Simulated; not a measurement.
# BSi2H2ClF2 at 2 levels of theory: results, times and hardware

BSi2H2ClF2 has 8 atoms, and is taken here as neutral and with spin multiplicity 1. A run at the r²SCAN-D4/def2-SVP level (106 basis functions) finished in 1.2 s, on 2 threads of an Intel Xeon 6975P-C (Granite Rapids). Every run below took under ten seconds.

Neighbour distances include: Si–Cl 2.03 Å, Si–F 1.63 Å, B–Si 1.87 to 1.88 Å, B–F 1.40 Å. Single points, run with an electronic-structure code. Each one ran with 2 threads of an Intel Xeon 6975P-C (Granite Rapids).
- r²SCAN-D4 (def2-SVP, 106 functions; no search from other starts): 1.2 s; energy −1264.30390 hartree, HOMO–LUMO gap 1.89 eV
- HF (STO-3G, 44 functions): 0.22 s; energy −1247.36837 hartree

No cost ratio is given, since the runs differ in settings.

The r²SCAN-D4/def2-SVP run was launched with `dft run input.yaml --threads 2 --pin off --max-ram 4350MiB --events-out events.jsonl --progress --plain --runs-dir runs`.

Times are wall-clock times, each measured once on a host shared with other jobs, which makes it rough. The program was a development build of December 2026, and later builds may differ in speed. Unless noted, its times include a search for a lower state from other starts. The results hold for the settings shown, and need not be converged.
